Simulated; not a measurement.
How long does CCSD(T) take for CClGeO?

CClGeO has 4 atoms, and is taken here with a charge of +1 and with spin multiplicity 1. A run at the CCSD(T)/def2-TZVPP level (152 basis functions) finished in 51 s, on 1 thread of an Arm Neoverse N1. Every run below took under a minute.

Neighbour distances: Ge–Cl 2.12 Å, C–O 1.13 Å. No bond of normal length joins CO and GeCl, which come within 2.54 Å. Single points, computed with an electronic-structure code. Hardware for each run: 1 thread of an Arm Neoverse N1.

Method   Basis                       Energy (hartree)  Correlation energy (hartree)  HOMO–LUMO gap (eV)  Wall time  Notes
PBE0     def2-TZVPD (177 functions)  −2649.78714       –                             5.67                14 s       also forces
CCSD(T)  def2-TZVPP (152 functions)  −2648.23557       −0.80242                      –                   51 s       16 frozen orbitals

No cost ratio is given, since the runs differ in settings.

Another geometry was used too. Neighbour distances: Ge–Cl 2.04 Å, C–O 1.11 Å. No bond of normal length joins CO and GeCl, which come within 2.52 Å. Single point, computed with an electronic-structure code. Settings: def2-SVP (78 functions); no search from other starts. r²SCAN-D4 took 3.3 s on 1 thread of an Arm Neoverse N1. Result: energy −2649.66876 hartree, HOMO–LUMO gap 4.08 eV.

The CCSD(T)/def2-TZVPP run was launched with:
    dft run input.yaml --threads 1 --pin off --max-ram 2610MiB --events-out events.jsonl --progress --plain --runs-dir runs

Times are wall-clock times, each measured once on a host shared with other jobs, which makes it rough. The program was a development build of December 2026, and later builds may differ in speed. Unless noted, its times include a search for a lower state from other starts. Results belong to these settings; their convergence is not shown here.
